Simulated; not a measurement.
# How long does MP2 take for CrI2?

CrI2 has 3 atoms, and is taken here as neutral and with spin multiplicity 1. A run at the MP2/def2-TZVP level (145 basis functions) finished in 11 s, on 4 threads of an Arm Neoverse V2, building on an earlier run. Every run below took under a minute.

Neighbour distances: Cr–I 2.46 Å. Single points, run with an electronic-structure code. Settings: no search from other starts. Hardware for each run: 4 threads of an Arm Neoverse V2.

| Method | Basis | Energy (hartree) | Correlation energy (hartree) | HOMO–LUMO gap (eV) | Wall time | Notes |
| --- | --- | --- | --- | --- | --- | --- |
| PBE-D4 | def2-TZVP (145 functions) | −1639.63452 | – | – | 4.8 s | core potential; started from an earlier run |
| revPBE-D4 | def2-TZVP (145 functions) | −1639.87219 | – | – | 5.5 s | core potential; started from an earlier run |
| B97M-V | def2-TZVP (145 functions) | −1639.60365 | – | 1.17 | 35 s | core potential; started from an earlier run |
| r²SCAN-D4 | def2-TZVP (145 functions) | −1640.08174 | – | 0.65 | 8.5 s | core potential; started from an earlier run |
| HF | STO-3G (72 functions) | −14733.80203 | – | 14.71 | 2.7 s |  |
| PBE0-D4 | def2-TZVP (145 functions) | −1639.68691 | – | 3.53 | 9.5 s | core potential; started from an earlier run |
| ωB97M-V | def2-TZVP (145 functions) | −1639.78535 | – | 8.55 | 46 s | core potential; started from an earlier run |
| PBE-QIDH | def2-TZVP (145 functions) | −1639.21672 | – | – | 7.0 s | 13 frozen orbitals; core potential; started from an earlier run |
| MP2 | def2-TZVP (145 functions) | −1637.96880 | −1.34097 | – | 11 s | 13 frozen orbitals; core potential; started from an earlier run |

No ratio to PBE-D4/def2-TZVP is drawn for the higher levels, because of a start from an earlier run.

The MP2/def2-TZVP run was launched with `dft run in.yaml --threads 4 --pin off --events-out ev --progress --plain --max-ram 3916MiB`.

Each time is the wall time of a single run on a shared host, where other jobs can slow it. The times of the program are those of a development build of December 2026. Results belong to these settings; their convergence is not shown here.
